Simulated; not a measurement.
# GaSF3 at 4 levels of theory: results, times and hardware

GaSF3 (SMILES F[S][Ga]([F])[F]) has 5 atoms, and is taken here as neutral and with spin multiplicity 1. A run at the CCSD(T)/def2-SVP level (92 basis functions) needed 18 s, on 1 thread of an Intel Xeon at 2.5 GHz (Skylake/Cascade Lake). Every run below took under a minute.

Neighbour distances: Ga–S 2.21 Å, Ga–F 1.74 Å, S–F 1.66 Å. Single points, computed with an electronic-structure code. Each one ran with 1 thread of an Intel Xeon at 2.5 GHz (Skylake/Cascade Lake).

| Method | Basis | Energy (hartree) | Correlation energy (hartree) | HOMO–LUMO gap (eV) | Dipole (D) | Wall time | Notes |
| --- | --- | --- | --- | --- | --- | --- | --- |
| PBE0 | def2-TZVPD (220 functions) | −2622.13396 | – | 5.57 | 1.58 | 29 s | also forces |
| MP2 | def2-TZVPP (183 functions) | −2620.45921 | −1.13380 | – | – | 15 s | 17 frozen orbitals |
| CCSD(T) | def2-SVP (92 functions) | −2619.45966 | −0.91352 | – | – | 18 s | 17 frozen orbitals |

No ratio to PBE0/def2-TZVPD is drawn for MP2/def2-TZVPP or CCSD(T)/def2-SVP, since the runs differ in settings.

Another geometry was used too. Neighbour distances: Ga–S 2.26 Å, Ga–F 1.76 Å, S–F 1.65 Å. Single point, run with an electronic-structure code. Settings: def2-SVP (92 functions); no search from other starts. r²SCAN-D4 took 4.5 s on 1 thread of an Intel Xeon at 2.5 GHz (Skylake/Cascade Lake). Result: energy −2621.87804 hartree.

The CCSD(T)/def2-SVP run was launched with `dft run input.yaml --threads 1 --pin off --max-ram 2610MiB --events-out events.jsonl --progress --plain --runs-dir runs`.

Times are wall-clock times, each measured once on a shared host, where other jobs can slow it. The program was a development build of December 2026, and later builds may differ in speed. Unless noted, its times include a search for a lower state from other starts. The results hold for the settings shown, and need not be converged.
